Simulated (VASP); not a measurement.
# Timings for Si8I2: PBE and r²SCAN

The system is a slab of composition Si8I2. A relaxation of the atoms at the r²SCAN level (10 atoms, 8×8×1 k mesh) finished in 48 min in VASP, with 4 MPI ranks on an Intel Xeon Platinum 8488C (Sapphire Rapids).

Starting cell: 10 atoms, edges of 3.847, 3.847 and 29.128 Å, angles of 90°, 90° and 120°. Relaxations of the atoms, computed with VASP 6.6.1. Settings: plane waves to 520 eV with PAW (I, Si); an 8×8×1 k mesh; no spin polarisation. Hardware for each run: 4 MPI ranks on an Intel Xeon Platinum 8488C (Sapphire Rapids).
- PBE: 4.6 min; gap 0.40 eV
- r²SCAN: 48 min; gap 0.60 eV

No ratio is drawn from the two times, because of possibly different numbers of steps. The gap is 0.20 eV wider with r²SCAN than with PBE.

The r²SCAN run was launched with `mpirun -np 4 vasp_std > vasp.out`.

Each time is the wall time of a single run on a host shared with other jobs, which makes it rough. Gaps lie between the cell's highest filled and lowest empty level on the k mesh. Results belong to these settings; their convergence is not shown here.
